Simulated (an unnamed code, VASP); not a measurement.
H3OCl: results and run times by method

The system is a crystal of composition H3OCl. A run at the HSE06 level (5 atoms, 4×4×4 k mesh) finished in 15 s in the unnamed code, on 4 threads of an Arm Neoverse V1.

Cell: 5 atoms, space group R3m, edges of 3.874 Å, angles of 77.1°, 10.86 Å³ per atom. Single points with forces, stress and bands on a path, run with the unnamed code. Settings: no spin polarisation. Each one ran with 4 threads of an Arm Neoverse V1.

Method  Basis        k mesh  Gap (eV)  Pressure (GPa)  Largest force (eV/Å)  Wall time  Notes
PBE     PAW, 420 eV  8×8×8   5.40      2.8             0.386                 2.7 s      also fields on a grid
r²SCAN  PAW, 500 eV  8×8×8   6.00      0.5             0.031                 5.0 s
HSE06   PAW, 420 eV  4×4×4   6.83      0.8             0.248                 15 s
PBE0    PAW, 420 eV  4×4×4   7.57      0.8             0.257                 14 s

No ratio to PBE is drawn for r²SCAN, HSE06 or PBE0, since the runs differ in settings.

The cell is the same as above. Single points with forces and stress, computed with VASP 6.6.1. Settings: no spin polarisation. Each one ran with 1 MPI rank on an Intel Xeon.

Method  Basis                   k mesh  Gap (eV)  Pressure (GPa)  Largest force (eV/Å)
PBEsol  PAW (Cl, H, O), 600 eV  4×4×4   5.26      1.6             0.614
r²SCAN  PAW (Cl, H, O), 660 eV  6×6×6   6.01      0.4             0.098
PBE0    PAW (Cl, H, O), 520 eV  4×4×4   7.59      0.6             0.300

Starting cell: 5 atoms, space group R3m, edges of 4.109 Å, angles of 71.2°, 12.06 Å³ per atom. Relaxations of cell and atoms, computed with the unnamed code. Settings: a 6×6×6 k mesh; no spin polarisation. Each run used 4 threads of an Arm Neoverse V1.

Method        Basis        Relaxed volume (Å³/atom)  Gap (eV)  Wall time
PBE-D4        PAW, 420 eV  12.15                     5.48      8.1 s
r²SCAN+rVV10  PAW, 500 eV  10.86                     5.92      27 s

No cost ratio is given, since the runs differ in settings.

The HSE06 run was launched with:
    dft run input.yaml --threads 4 --pin off --max-ram 5529MiB --backend cpu --events-out ev --progress --plain --runs-dir out

Times are wall-clock times, each measured once on a host shared with other jobs, which makes it rough. The unnamed code was a development build of December 2026, and later builds may differ in speed. Gaps are read on the k mesh, which can miss the band edges. Results belong to these settings; their convergence is not shown here.
